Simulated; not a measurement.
# BeAlH2I: results and run times by method

BeAlH2I has 5 atoms, and is taken here as neutral and with spin multiplicity 1. A run at the r²SCAN-D4/def2-SVP level (63 basis functions) needed 1.3 s, on 2 threads of an Intel Xeon at 2.7 GHz. Every run below took under ten seconds.

Neighbour distances: Al–I 2.61 Å, Be–I 2.48 Å, Be–H 1.29 to 1.34 Å. Single points, run with an electronic-structure code. Each run used 2 threads of an Intel Xeon at 2.7 GHz.

| Method | Basis | Energy (hartree) | Wall time | Notes |
| --- | --- | --- | --- | --- |
| r²SCAN-D4 | def2-SVP (63 functions) | −556.06573 | 1.3 s | no search from other starts; core potential |
| HF | STO-3G (43 functions) | −7105.36612 | 0.43 s |  |

No cost ratio is given, since the runs differ in settings.

The r²SCAN-D4/def2-SVP run was launched with `dft run input.yaml --threads 2 --pin off --max-ram 4350MiB --events-out events.jsonl --progress --plain --runs-dir runs`.

Each time is the wall time of a single run on a host shared with other jobs, which makes it rough. The times of the program are those of a development build of December 2026. Unless noted, its times include a search for a lower state from other starts. The results hold for the settings shown, and need not be converged.
